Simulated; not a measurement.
# Timings for GaN3H5F: HF and r²SCAN

GaN3H5F (SMILES N=[NH+][GaH-]([NH2])[F]) has 10 atoms, and is taken here as neutral and with spin multiplicity 1. A run at the r²SCAN-D4/def2-SVP level (113 basis functions) needed 1.2 s, on 2 threads of an Intel Xeon 6975P-C (Granite Rapids). Every run below took under ten seconds.

Neighbour distances include: Ga–F 1.76 Å, Ga–N 1.83 to 2.09 Å, N–N 1.23 Å, Ga–H 1.51 Å. Single points, run with an electronic-structure code. Hardware for each run: 2 threads of an Intel Xeon 6975P-C (Granite Rapids).
- r²SCAN-D4 (def2-SVP, 113 functions; no search from other starts): 1.2 s; energy −2191.38385 hartree, HOMO–LUMO gap 1.77 eV
- HF (STO-3G, 43 functions): 0.18 s; energy −2163.00837 hartree

No cost ratio is given, since the runs differ in settings.

The r²SCAN-D4/def2-SVP run was launched with `dft run input.yaml --threads 2 --pin off --max-ram 4350MiB --events-out events.jsonl --progress --plain --runs-dir runs`.

Times are wall-clock times, each measured once on a host shared with other jobs, which makes it rough. The program was a development build of December 2026, and later builds may differ in speed. Unless noted, its times include a search for a lower state from other starts. The results hold for the settings shown, and need not be converged.
